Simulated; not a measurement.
FeNF4: results and run times by method

FeNF4 has 6 atoms, and is taken here as neutral and with spin multiplicity 2. A run at the PBE0-D4/def2-TZVPD level (245 basis functions) needed 19 s, on 4 threads of an Intel Xeon at 2.5 GHz, building on an earlier run.

Neighbour distances: Fe–F 1.80 Å, Fe–N 1.47 Å. Single points, run with an electronic-structure code. Settings: def2-TZVPD (245 functions); unrestricted; no search from other starts; started from an earlier run. Each one ran with 4 threads of an Intel Xeon at 2.5 GHz.

Method     Energy (hartree)  Wall time
PBE-D4     −1717.36594       8.0 s
r²SCAN-D4  −1717.78528       18 s
PBE0-D4    −1717.23186       19 s

No ratio to PBE-D4 is drawn for r²SCAN-D4 or PBE0-D4, because of a start from an earlier run. ⟨S²⟩ of the unrestricted determinant reaches 1.44, against 0.75 for a pure spin state.

The PBE0-D4 run was launched with:
    dft run in.yaml --threads 4 --pin off --events-out ev --progress --plain --max-ram 3916MiB

Times are wall-clock times, each measured once on a shared host, where other jobs can slow it. The times of the program are those of a development build of December 2026. Results belong to these settings; their convergence is not shown here.
